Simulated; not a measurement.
# C4H8O: results and run times by method

C4H8O has 13 atoms, and is taken here with a charge of −1 and with spin multiplicity 2. A run at the HSE06-D3(BJ)/def2-SVP level (110 basis functions) needed 2.9 s, on 4 threads of an AMD EPYC 9R45 (Zen 5).

Neighbour distances: C–O 1.35 to 1.41 Å, C–C 1.33 to 1.49 Å, C–H 1.08 to 1.10 Å. Single point, computed with an electronic-structure code. Settings: def2-SVPD (167 functions); unrestricted. SVWN5 took 3.8 s on 4 threads of an AMD EPYC 9R45 (Zen 5). Result: energy −230.20014 hartree.

Another geometry was used too. Neighbour distances: C–O 1.36 to 1.39 Å, C–C 1.31 to 1.54 Å, C–H 1.02 to 1.14 Å. The geometry need not be a minimum. Single point with forces, run with an electronic-structure code. Settings: def2-SVP (110 functions); unrestricted; no search from other starts. HSE06-D3(BJ) took 2.9 s on 4 threads of an AMD EPYC 9R45 (Zen 5). Result: energy −231.84416 hartree.

The HSE06-D3(BJ)/def2-SVP run was launched with `dft run in.yaml --threads 4 --pin off --events-out ev --progress --plain --max-ram 10444MiB`.

Times are wall-clock times, each measured once on a shared host, where other jobs can slow it. The program was a development build of December 2026, and later builds may differ in speed. Unless noted, its times include a search for a lower state from other starts. Results belong to these settings; their convergence is not shown here.
